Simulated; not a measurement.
# Timings for Mg7Al3: PBE, RPA@PBE and more

Mg7Al3 has 10 atoms, and is taken here with a charge of +1 and with spin multiplicity 1. A run at the RPA@PBE/def2-TZVP level (335 basis functions) finished in 27 s, on 4 threads of an Arm Neoverse V1, building on an earlier run. Every run below took under a minute.

Neighbour distances: Al–Al 2.56 to 2.76 Å, Mg–Al 2.71 to 2.90 Å, Mg–Mg 2.96 to 3.16 Å. Single points, computed with an electronic-structure code. Settings: def2-TZVP (335 functions); no search from other starts; started from an earlier run. Each run used 4 threads of an Arm Neoverse V1.

| Method | Energy (hartree) | Correlation energy (hartree) | HOMO–LUMO gap (eV) | Wall time | Notes |
| --- | --- | --- | --- | --- | --- |
| PBE-D4 | −2126.55522 | – | 1.35 | 12 s | also forces |
| B97M-V | −2127.30078 | – | 1.48 | 36 s |  |
| r²SCAN-D4 | −2127.51124 | – | 1.52 | 23 s |  |
| CAM-B3LYP-D4 | −2127.69347 | – | 3.82 | 24 s |  |
| PBE0-D4 | −2126.72722 | – | 2.35 | 27 s |  |
| PBE-QIDH | −2126.19800 | – | – | 35 s | 22 frozen orbitals |
| MP2 | −2124.56070 | −1.72644 | – | 23 s | 22 frozen orbitals |
| RPA@PBE | −2125.34290 | −2.58320 | – | 27 s | 22 frozen orbitals |

No ratio to PBE-D4 is drawn for the higher levels, since the runs differ in settings.

The RPA@PBE run was launched with `dft run in.yaml --threads 4 --pin off --events-out ev --progress --plain --max-ram 4787MiB`.

Times are wall-clock times, each measured once on a host shared with other jobs, which makes it rough. The program was a development build of December 2026, and later builds may differ in speed. The results hold for the settings shown, and need not be converged.
